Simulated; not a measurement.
# C6H14Cl2O2Ti at 3 levels of theory: results, times and hardware

C6H14Cl2O2Ti has 25 atoms, and is taken here with a charge of +1 and with spin multiplicity 2. A run at the PBE0-D4/def2-TZVP level (451 basis functions) needed 9.5 s, on one NVIDIA H100 GPU and 2 threads of an AMD EPYC 7R13 (Zen 3). Every run below took under ten seconds.

Neighbour distances include: Ti–Cl 2.23 Å, Ti–O 1.76 Å, C–O 1.42 Å, C–C 1.53 Å. Single points, computed with an electronic-structure code. Settings: def2-TZVP (451 functions); unrestricted; no search from other starts; density fitting. Each one ran with one NVIDIA H100 GPU and 2 threads of an AMD EPYC 7R13 (Zen 3).

| Method | Energy (hartree) | Wall time | Notes |
| --- | --- | --- | --- |
| PBE-D4 | −2156.44425 | 7.5 s | started from an earlier run |
| HF | −2152.55558 | 8.0 s | started from an earlier run |
| PBE0-D4 | −2156.52719 | 9.5 s |  |

No ratio to PBE-D4 is drawn for PBE0-D4, since the runs differ in settings. ⟨S²⟩ of the unrestricted determinant reaches 1.28, against 0.75 for a pure spin state.

The PBE0-D4 run was launched with `dft run in.yaml --threads 2 --pin off --events-out ev --progress --plain --max-ram 32768MiB --backend cuda --devices 0, --max-vram 18GiB`.

Each time is the wall time of a single run on a host shared with other jobs, which makes it rough. Other jobs may have used the GPU too. The program was a development build of December 2026, and later builds may differ in speed. The results hold for the settings shown, and need not be converged.
